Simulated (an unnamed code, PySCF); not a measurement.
How long does CCSD(T) take for SiPH4Cl?

SiPH4Cl (SMILES P[SiH2]Cl) has 7 atoms, and is taken here as neutral and with spin multiplicity 1. A run at the CCSD(T)/def2-TZVPP level (182 basis functions) finished in 27 s in the unnamed code, on 2 threads of an Arm Neoverse V1.

Neighbour distances: Si–Cl 2.06 Å, Si–P 2.25 Å, P–H 1.42 Å, Si–H 1.48 Å. Single points, run with the unnamed code. Each one ran with 2 threads of an Arm Neoverse V1.

Method     Basis                       Energy (hartree)  Correlation energy (hartree)  HOMO–LUMO gap (eV)  Dipole (D)  Wall time  Notes
LDA        def2-TZVPP (182 functions)  −1089.58714       –                             5.57                –           1.1 s
BLYP-D4    def2-TZVPP (182 functions)  −1093.52843       –                             5.72                –           1.9 s
B97M-V     def2-TZVPP (182 functions)  −1093.25473       –                             6.31                –           10 s
r²SCAN-D4  def2-TZVPP (182 functions)  −1093.45016       –                             6.27                1.57        4.7 s      also forces
BHLYP-D4   def2-TZVPP (182 functions)  −1093.53856       –                             9.70                –           2.7 s
HSE06-D4   def2-TZVPP (182 functions)  −1093.11140       –                             6.95                –           3.0 s
PBE0-D4    def2-TZVPP (182 functions)  −1093.13342       –                             7.73                –           2.8 s
B2PLYP     def2-TZVPP (182 functions)  −1093.15338       –                             –                   –           4.4 s      15 frozen orbitals
MP2        def2-QZVPP (330 functions)  −1092.13324       −0.51384                      –                   –           12 s       15 frozen orbitals
RPA@PBE    def2-TZVPP (182 functions)  −1092.39519       −0.85153                      –                   –           4.1 s      15 frozen orbitals
CCSD(T)    def2-TZVPP (182 functions)  −1092.13522       −0.54758                      –                   –           27 s       15 frozen orbitals

On like hardware and at like settings, B2PLYP/def2-TZVPP took about 3.8 times as long as LDA/def2-TZVPP, RPA@PBE/def2-TZVPP about 3.5 times and CCSD(T)/def2-TZVPP about 23 times. No ratio to LDA/def2-TZVPP is drawn for r²SCAN-D4/def2-TZVPP or MP2/def2-QZVPP, since the runs differ in settings.

Another geometry was used too. Neighbour distances: Si–Cl 2.07 Å, Si–P 2.26 Å, P–H 1.43 Å, Si–H 1.49 Å. NMR calculations, computed with PySCF 2.14.0 (with in-house routines). Settings: pcSseg-2 (185 functions); density fitting. Hardware for each run: 1 thread of an Arm Neoverse N1.

Method  Mean H shielding (ppm)  HOMO–LUMO gap (eV)
PBE     27.25                   5.63
B3LYP   27.66                   7.23

The CCSD(T)/def2-TZVPP run was launched with:
    dft run in.yaml --threads 2 --pin off --events-out ev --progress --plain --max-ram 4352MiB

Each time is the wall time of a single run on a shared host, where other jobs can slow it. The times of the unnamed code are those of a development build of December 2026. Unless noted, its times include a search for a lower state from other starts. Results belong to these settings; their convergence is not shown here.
